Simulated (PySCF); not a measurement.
C6H15N: results and run times by method

C6H15N (SMILES CN(C)C(C)(C)C) has 22 atoms, and is taken here as neutral and with spin multiplicity 1. An NMR calculation at the PBE0/pcSseg-1 level (194 basis functions) took 22 s in PySCF, on 1 thread of an Intel Xeon 6975P-C (Granite Rapids). Every run below took under a minute.

Neighbour distances: C–N 1.44 to 1.48 Å, C–C 1.53 to 1.54 Å, C–H 1.10 to 1.11 Å. NMR calculations, run with PySCF 2.14.0 (with in-house routines). Settings: pcSseg-1 (194 functions); density fitting; continuum solvent, chloroform. Each one ran with 1 thread of an Intel Xeon 6975P-C (Granite Rapids).

Method   Mean C shielding (ppm)  Mean H shielding (ppm)  HOMO–LUMO gap (eV)  Wall time  Notes
PBE0     150.0                   29.74                   7.31                22 s       also field gradients
WP04     136.5                   30.08                   6.95                21 s
ωB97X-D  149.8                   29.86                   10.96               27 s

No ratio to PBE0 is drawn for WP04 or ωB97X-D, since the runs differ in settings.

Each time is the wall time of a single run on a host shared with other jobs, which makes it rough. The results hold for the settings shown, and need not be converged.
